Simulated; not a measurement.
# The cost of calculations on CH6BFOSi2

CH6BFOSi2 has 12 atoms, and is taken here as neutral and with spin multiplicity 1. A run at the CCSD(T)/def2-TZVPP level (292 basis functions) took 4.7 min, on 4 threads of an Arm Neoverse V2. Every run below took under five minutes.

Neighbour distances include: Si–F 1.61 Å, Si–O 1.68 Å, Si–C 2.33 Å, B–Si 1.99 to 2.01 Å. Single points, computed with an electronic-structure code. Hardware for each run: 4 threads of an Arm Neoverse V2.

| Method | Basis | Energy (hartree) | Correlation energy (hartree) | HOMO–LUMO gap (eV) | Dipole (D) | Wall time | Notes |
| --- | --- | --- | --- | --- | --- | --- | --- |
| LDA | def2-TZVPP (292 functions) | −816.60157 | – | 2.58 | – | 1.6 s |  |
| BLYP-D4 | def2-TZVPP (292 functions) | −820.72295 | – | 2.76 | – | 2.5 s |  |
| B97M-V | def2-TZVPP (292 functions) | −820.57326 | – | 3.16 | – | 11 s |  |
| r²SCAN-D4 | def2-TZVPP (292 functions) | −820.59404 | – | 3.14 | 1.19 | 6.0 s | also forces |
| CAM-B3LYP-D4 | def2-TZVPP (292 functions) | −820.70010 | – | 7.30 | – | 4.4 s |  |
| HSE06-D4 | def2-TZVPP (292 functions) | −820.24187 | – | 4.00 | – | 4.1 s |  |
| PBE0-D4 | def2-TZVPP (292 functions) | −820.26732 | – | 4.78 | – | 3.6 s |  |
| B2PLYP | def2-TZVPP (292 functions) | −820.35839 | – | – | – | 7.0 s | 14 frozen orbitals |
| MP2 | def2-QZVPP (548 functions) | −819.45447 | −1.05478 | – | – | 28 s | 14 frozen orbitals |
| RPA@PBE | def2-TZVPP (292 functions) | −819.91657 | −1.62882 | – | – | 7.5 s | 14 frozen orbitals |
| CCSD(T) | def2-TZVPP (292 functions) | −819.43586 | −1.06565 | – | – | 4.7 min | 14 frozen orbitals |

With matching settings and hardware, B2PLYP/def2-TZVPP took about 4.5 times as long as LDA/def2-TZVPP, RPA@PBE/def2-TZVPP about 4.8 times and CCSD(T)/def2-TZVPP about 180 times. No ratio to LDA/def2-TZVPP is drawn for r²SCAN-D4/def2-TZVPP or MP2/def2-QZVPP, since the runs differ in settings.

Each time is the wall time of a single run on a shared host, where other jobs can slow it. The program was a development build of December 2026, and later builds may differ in speed. Unless noted, its times include a search for a lower state from other starts. Results belong to these settings; their convergence is not shown here.
